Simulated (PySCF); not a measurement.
# How long does PBE0 take for C3H11OPSi2?

C3H11OPSi2 (SMILES C=CO[SiH](P)C[SiH3]) has 18 atoms, and is taken here as neutral and with spin multiplicity 1. A TDDFT calculation at the PBE0/def2-SVPD level (243 basis functions) needed 43 s in PySCF, on 1 thread of an Intel Xeon at 2.8 GHz. Every run below took under five minutes.

Neighbour distances include: Si–P 2.24 Å, Si–O 1.63 Å, Si–C 1.90 to 1.91 Å, C–O 1.34 Å. TDDFT calculations with polarisability, run with PySCF 2.14.0 (with in-house routines). Settings: density fitting. Each one ran with 1 thread of an Intel Xeon at 2.8 GHz.

| Method | Basis | Lowest singlet excitation (eV) | HOMO–LUMO gap (eV) | Wall time | Notes |
| --- | --- | --- | --- | --- | --- |
| HSE06 | 6-31++G** (204 functions) | 5.90 | 6.12 | 62 s | 1 singlet; Tamm–Dancoff |
| PBE0 | def2-SVPD (243 functions) | 6.17 | 7.24 | 43 s | 6 singlets and 2 triplets |

No ratio is drawn from the two times, since the runs differ in settings.

Each time is the wall time of a single run on a host shared with other jobs, which makes it rough. Results belong to these settings; their convergence is not shown here.
